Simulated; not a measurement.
# How long does PBE0 take for CH5InSi?

CH5InSi (SMILES [SiH3][CH2][In]) has 8 atoms, and is taken here as neutral and with spin multiplicity 3, which need not be its ground state. A run at the PBE0/def2-TZVPD level (181 basis functions) needed 26 s, on 2 threads of an Arm Neoverse V2.

Neighbour distances: In–C 2.30 Å, Si–C 1.87 Å, Si–H 1.51 Å, C–H 1.11 Å. Single point, run with an electronic-structure code. Settings: def2-TZVPD (181 functions); unrestricted; core potential. PBE0 took 26 s on 2 threads of an Arm Neoverse V2. Result: energy −520.50428 hartree.

Another geometry was used too. Neighbour distances: In–C 2.35 Å, Si–C 1.88 Å, Si–H 1.48 Å, C–H 1.10 Å. Single point, run with an electronic-structure code. Settings: def2-SVP (83 functions); unrestricted; no search from other starts; core potential. r²SCAN-D4 took 11 s on 2 threads of an Arm Neoverse V2. Result: energy −520.54404 hartree.

The PBE0/def2-TZVPD run was launched with `dft run input.yaml --threads 2 --pin off --max-ram 4350MiB --events-out events.jsonl --progress --plain --runs-dir runs`.

Each time is the wall time of a single run on a shared host, where other jobs can slow it. The program was a development build of December 2026, and later builds may differ in speed. Unless noted, its times include a search for a lower state from other starts. Results belong to these settings; their convergence is not shown here.
